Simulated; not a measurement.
# RbO4Cl: results and run times by method

The system is a crystal of composition RbO4Cl. A relaxation of cell and atoms at the r²SCAN level (6 atoms, 4×4×4 k mesh) needed 51 s, on 1 thread of an Intel Xeon Platinum 8488C (Sapphire Rapids). Every run below took under a minute.

Starting cell: 6 atoms, space group F-43m, edges of 5.409 Å, angles of 60°, 18.65 Å³ per atom. Relaxations of cell and atoms, run with an electronic-structure code. Settings: a 4×4×4 k mesh; no spin polarisation.

| Method | Basis | Relaxed volume (Å³/atom) | Gap (eV) | Wall time | Hardware |
| --- | --- | --- | --- | --- | --- |
| PBE | PAW, 420 eV | 19.65 | 5.24 | 58 s | 1 thread, Intel Xeon at 2.5 GHz (Skylake/Cascade Lake) |
| PBEsol | PAW, 420 eV | 18.62 | 5.39 | 17 s | 1 thread, Intel Xeon Platinum 8124M (Skylake/Cascade Lake) |
| r²SCAN | PAW, 500 eV | 18.38 | 6.14 | 51 s | 1 thread, Intel Xeon Platinum 8488C (Sapphire Rapids) |

No ratio to PBE is drawn for r²SCAN, since the runs differ in hardware and settings. A busy host probably lengthened the run of PBE.

The r²SCAN run was launched with `dft run input.yaml --threads 1 --pin off --max-ram 2560MiB --backend cpu --events-out ev --progress --plain --runs-dir out`.

Each time is the wall time of a single run on a shared host, where other jobs can slow it. The times of the program are those of a development build of December 2026. Gaps are read on the k mesh, which can miss the band edges. The results hold for the settings shown, and need not be converged.
